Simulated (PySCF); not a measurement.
# Timings for C2H4Ga: CAM-B3LYP and PBE0

C2H4Ga (SMILES C=C.[Ga+]) has 7 atoms, and is taken here with a charge of +1 and with spin multiplicity 1. An NMR calculation at the PBE0/pcSseg-2 level (191 basis functions) took 31 s in PySCF, on 1 thread of an Arm Neoverse N1. Every run below took under a minute.

Neighbour distances: C–C 1.34 Å, C–H 1.09 Å. No bond of normal length joins C2H4 and Ga, which come within 2.68 Å. TDDFT calculation with polarisability, run with PySCF 2.14.0 (with in-house routines). Settings: def2-TZVPD (164 functions); density fitting. CAM-B3LYP (6 singlets and 2 triplets) took 21 s on 1 thread of an Arm Neoverse N1. Result: lowest singlet excitation 4.69 eV, HOMO–LUMO gap 7.82 eV.

The geometry is the same as above. NMR calculation with field gradients, run with PySCF 2.14.0 (with in-house routines). Settings: pcSseg-2 (191 functions); density fitting. PBE0 took 31 s on 1 thread of an Arm Neoverse N1. Result: mean C shielding 23.4 ppm, mean H shielding 24.27 ppm, HOMO–LUMO gap 5.62 eV.

Times are wall-clock times, each measured once on a host shared with other jobs, which makes it rough. Results belong to these settings; their convergence is not shown here.
